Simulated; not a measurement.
C3H3NO2S: results and run times by method

C3H3NO2S (SMILES O=[SH]c1cocn1) has 10 atoms, and is taken here as neutral and with spin multiplicity 1. A run at the CCSD(T)/def2-SVP level (117 basis functions) took 22 s, on 2 threads of an Intel Xeon at 2.7 GHz. Every run below took under a minute.

Neighbour distances include: S–O 1.50 Å, C–S 1.79 Å, C–O 1.34 to 1.35 Å, C–N 1.29 to 1.37 Å. Single points, run with an electronic-structure code. Hardware for each run: 2 threads of an Intel Xeon at 2.7 GHz.

Method   Basis                       Energy (hartree)  Correlation energy (hartree)  Wall time  Notes
MP2      def2-TZVPP (270 functions)  −718.41838        −1.31145                      9.9 s      11 frozen orbitals
CCSD(T)  def2-SVP (117 functions)    −717.67982        −1.11843                      22 s       11 frozen orbitals

No cost ratio is given, since the runs differ in settings.

Another geometry was used too. Neighbour distances include: S–O 1.46 Å, C–S 1.80 Å, C–O 1.34 to 1.35 Å, C–N 1.29 to 1.37 Å. Single point, run with an electronic-structure code. Settings: def2-SVP (117 functions); no search from other starts. r²SCAN-D4 took 2.0 s on 2 threads of an Intel Xeon at 2.7 GHz. Result: energy −718.85775 hartree.

The CCSD(T)/def2-SVP run was launched with:
    dft run input.yaml --threads 2 --pin off --max-ram 4350MiB --events-out events.jsonl --progress --plain --runs-dir runs

Each time is the wall time of a single run on a shared host, where other jobs can slow it. The program was a development build of December 2026, and later builds may differ in speed. Unless noted, its times include a search for a lower state from other starts. Results belong to these settings; their convergence is not shown here.
